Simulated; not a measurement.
# The cost of calculations on C3H3NO

C3H3NO has 8 atoms, and is taken here with a charge of −1 and with spin multiplicity 2. A run at the B97M-V/STO-3G level (28 basis functions) needed 2.1 s, on 2 threads of an AMD EPYC 7R13 (Zen 3).

Neighbour distances: C–O 1.20 Å, C–N 1.15 Å, C–C 1.48 to 1.49 Å, C–H 1.09 Å. Single points, run with an electronic-structure code. Each one ran with 2 threads of an AMD EPYC 7R13 (Zen 3).

| Method | Basis | Energy (hartree) | Wall time | Notes |
| --- | --- | --- | --- | --- |
| RPBE-D3(BJ) | def2-TZVPD (215 functions) | −246.21472 | 16 s | restricted open-shell; also forces |
| B97M-V | STO-3G (28 functions) | −242.74876 | 2.1 s | restricted open-shell |
| HF | def2-SVPD (127 functions) | −244.44981 | 3.3 s | unrestricted; also forces |

No ratio to RPBE-D3(BJ)/def2-TZVPD is drawn for B97M-V/STO-3G, since the runs differ in settings.

The B97M-V/STO-3G run was launched with `dft run in.yaml --threads 2 --pin off --events-out ev --progress --plain --max-ram 32768MiB --backend cpu`.

Each time is the wall time of a single run on a host shared with other jobs, which makes it rough. The times of the program are those of a development build of December 2026. Unless noted, its times include a search for a lower state from other starts. The results hold for the settings shown, and need not be converged.
